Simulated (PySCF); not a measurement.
# The cost of calculations on NdH16O8

NdH16O8 has 25 atoms, and is taken here with a charge of +3 and with spin multiplicity 1. A run at the B3LYP level (225 basis functions) took 39 s in PySCF, on 4 threads of an Arm Neoverse N1, building on an earlier run.

Neighbour distances: Nd–O 2.50 Å, O–H 0.98 Å. Single points with forces, run with PySCF 2.14.0. Settings: Nd lcecp-1-SVP with ECP49, O def2-SVP, H def2-SVP (225 functions); density fitting; 3 f electrons in the core, outside the multiplicity; started from an earlier run. Hardware for each run: 4 threads of an Arm Neoverse N1.
- M06-L: 60 s; energy −644.13475 hartree, HOMO–LUMO gap 7.31 eV
- B3LYP: 39 s; energy −644.21339 hartree, HOMO–LUMO gap 8.81 eV
- PBE0: 38 s; energy −643.54242 hartree, HOMO–LUMO gap 9.36 eV
- TPSSh: 61 s; energy −644.16129 hartree, HOMO–LUMO gap 7.98 eV

No ratio to M06-L is drawn for B3LYP, PBE0 or TPSSh, because of a start from an earlier run.

The B3LYP run was launched with `OMP_NUM_THREADS=4 python run.py`.

Times are wall-clock times, each measured once on a shared host, where other jobs can slow it. The results hold for the settings shown, and need not be converged.
